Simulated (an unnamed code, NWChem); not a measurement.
# CH5ClSeSn at 13 levels of theory: results, times and hardware

CH5ClSeSn (SMILES C[Se][SnH2][Cl]) has 9 atoms, and is taken here as neutral and with spin multiplicity 1. A run at the CCSD(T)/def2-TZVPP level (241 basis functions) needed 4.7 min in the unnamed code, on 4 threads of an Arm Neoverse V2.

Neighbour distances include: Sn–Se 2.50 Å, Sn–Cl 2.34 Å, C–Se 1.96 Å, Sn–H 1.70 Å. Single points, run with the unnamed code. Settings: core potential. Each one ran with 4 threads of an Arm Neoverse V2.

| Method | Basis | Energy (hartree) | Correlation energy (hartree) | HOMO–LUMO gap (eV) | Dipole (D) | Wall time | Notes |
| --- | --- | --- | --- | --- | --- | --- | --- |
| BLYP-D4 | def2-TZVPP (241 functions) | −3117.22449 | – | 3.61 | – | 2.7 s |  |
| revPBE-D4 | def2-TZVPP (241 functions) | −3117.02984 | – | 3.75 | – | 2.5 s |  |
| B97M-V | def2-TZVPP (241 functions) | −3116.70866 | – | 4.33 | – | 12 s |  |
| r²SCAN-D4 | def2-TZVPP (241 functions) | −3117.27620 | – | 4.19 | 2.01 | 6.5 s | also forces |
| HSE06-D4 | def2-TZVPP (241 functions) | −3116.77804 | – | 4.94 | – | 4.7 s |  |
| PBE0-D4 | def2-TZVPP (241 functions) | −3116.78747 | – | 5.70 | – | 4.2 s |  |
| r²SCANh-D4 | def2-TZVPP (241 functions) | −3117.25927 | – | 4.92 | – | 7.5 s |  |
| PBE-QIDH | def2-TZVPP (241 functions) | −3116.17956 | – | – | – | 7.5 s | 19 frozen orbitals |
| MP2 | def2-QZVPP (448 functions) | −3115.14730 | −1.51466 | – | – | 25 s | 19 frozen orbitals |
| RPA@PBE | def2-TZVPP (241 functions) | −3115.00922 | −1.50420 | – | – | 7.0 s | 19 frozen orbitals |
| CCSD(T) | def2-TZVPP (241 functions) | −3114.60531 | −1.03708 | – | – | 4.7 min | 19 frozen orbitals |

On like hardware and at like settings, PBE-QIDH/def2-TZVPP took about 2.8 times as long as BLYP-D4/def2-TZVPP, RPA@PBE/def2-TZVPP about 2.6 times and CCSD(T)/def2-TZVPP about 100 times. No ratio to BLYP-D4/def2-TZVPP is drawn for r²SCAN-D4/def2-TZVPP or MP2/def2-QZVPP, since the runs differ in settings.

Neighbour distances include: Sn–Se 2.50 Å, Sn–Cl 2.34 Å, C–Se 1.96 Å, Sn–H 1.70 Å. Single points, run with NWChem 7.3.0. Settings: 3-21G (85 functions). Hardware for each run: 1 thread of an AMD EPYC 7R43 (Zen 3).

| Method | Energy (hartree) | Correlation energy (hartree) | HOMO–LUMO gap (eV) | Dipole (D) | Notes |
| --- | --- | --- | --- | --- | --- |
| HF | −8882.67386 | – | 11.64 | 3.10 | also forces |
| MP2 | −8882.90535 | −0.23149 | – | – | 33 frozen orbitals; also forces |
| CCSD | −8882.94690 | −0.27304 | – | – | 33 frozen orbitals |

No ratio to HF is drawn for MP2 or CCSD, since the runs differ in settings. MP2 gives 85 % of the correlation energy of CCSD.

The CCSD(T)/def2-TZVPP run was launched with `dft run in.yaml --threads 4 --pin off --events-out ev --progress --plain --max-ram 10444MiB`.

Times are wall-clock times, each measured once on a host shared with other jobs, which makes it rough. The times of the unnamed code are those of a development build of December 2026. Unless noted, its times include a search for a lower state from other starts. Results belong to these settings; their convergence is not shown here.
